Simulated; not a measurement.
# The cost of calculations on C2H8SSi3

C2H8SSi3 (SMILES C#C[Si]([SiH3])([SiH3])S) has 14 atoms, and is taken here as neutral and with spin multiplicity 1. A run at the CCSD(T)/def2-SVP level (140 basis functions) needed 13 s, on 2 threads of an Intel Xeon 6975P-C (Granite Rapids). Every run below took under a minute.

Neighbour distances include: Si–S 2.18 Å, Si–Si 2.36 Å, Si–C 1.84 Å, C–C 1.22 Å. Single points, computed with an electronic-structure code. Hardware for each run: 2 threads of an Intel Xeon 6975P-C (Granite Rapids).
- MP2 (def2-TZVPP, 342 functions; 22 frozen orbitals): 14 s; energy −1345.61916 hartree, correlation energy −0.85045 hartree
- CCSD(T) (def2-SVP, 140 functions; 22 frozen orbitals): 13 s; energy −1345.02120 hartree, correlation energy −0.78747 hartree

No ratio is drawn from the two times, since the runs differ in settings.

Another geometry was used too. Neighbour distances include: Si–S 2.21 Å, Si–Si 2.33 to 2.34 Å, Si–C 1.86 Å, C–C 1.20 Å. Single point, computed with an electronic-structure code. Settings: def2-SVP (140 functions); no search from other starts. r²SCAN-D4 took 2.0 s on 2 threads of an Intel Xeon 6975P-C (Granite Rapids). Result: energy −1347.03813 hartree, HOMO–LUMO gap 4.54 eV.

The CCSD(T)/def2-SVP run was launched with `dft run input.yaml --threads 2 --pin off --max-ram 5220MiB --events-out events.jsonl --progress --plain --runs-dir runs`.

Times are wall-clock times, each measured once on a shared host, where other jobs can slow it. The times of the program are those of a development build of December 2026. Unless noted, its times include a search for a lower state from other starts. Results belong to these settings; their convergence is not shown here.
